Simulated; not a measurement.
Timings for CH6GeN2: PBE, CCSD(T) and more

CH6GeN2 (SMILES N=[C](N)[GeH3]) has 10 atoms, and is taken here as neutral and with spin multiplicity 1. A run at the CCSD(T)/def2-TZVPP level (225 basis functions) finished in 2.0 min, on 4 threads of an Arm Neoverse V1. Every run below took under five minutes.

Neighbour distances: Ge–C 1.97 Å, C–N 1.27 to 1.37 Å, Ge–H 1.53 to 1.54 Å, N–H 1.00 to 1.02 Å. Single points, run with an electronic-structure code. Each run used 4 threads of an Arm Neoverse V1.

Method     Basis                       Energy (hartree)  Correlation energy (hartree)  HOMO–LUMO gap (eV)  Dipole (D)  Wall time  Notes
PBE-D4     def2-TZVPP (225 functions)  −2227.76901       –                             5.10                3.17        2.2 s      also forces
r²SCAN-D4  def2-TZVPP (225 functions)  −2228.17030       –                             5.57                3.24        4.2 s      also forces
B3LYP-D4   def2-TZVPP (225 functions)  −2228.32687       –                             6.91                3.20        3.9 s      also forces
PBE0-D4    def2-TZVPP (225 functions)  −2227.82971       –                             7.38                –           2.6 s
ωB97X-V    def2-TZVPP (225 functions)  −2228.02475       –                             11.92               –           7.0 s
B2PLYP     def2-TZVPP (225 functions)  −2227.77027       –                             –                   –           4.7 s      12 frozen orbitals
MP2        def2-QZVPP (440 functions)  −2226.85670       −1.14361                      –                   –           20 s       12 frozen orbitals
CCSD(T)    def2-TZVPP (225 functions)  −2226.56565       −0.90179                      –                   –           2.0 min    12 frozen orbitals

At the same numerical settings on the same kind of machine, r²SCAN-D4/def2-TZVPP took about 1.9 times as long as PBE-D4/def2-TZVPP, and B3LYP-D4/def2-TZVPP about 1.8 times. No ratio to PBE-D4/def2-TZVPP is drawn for the other higher levels, since the runs differ in settings.

The CCSD(T)/def2-TZVPP run was launched with:
    dft run in.yaml --threads 4 --pin off --events-out ev --progress --plain --max-ram 10444MiB

Each time is the wall time of a single run on a shared host, where other jobs can slow it. The times of the program are those of a development build of December 2026. Unless noted, its times include a search for a lower state from other starts. Results belong to these settings; their convergence is not shown here.
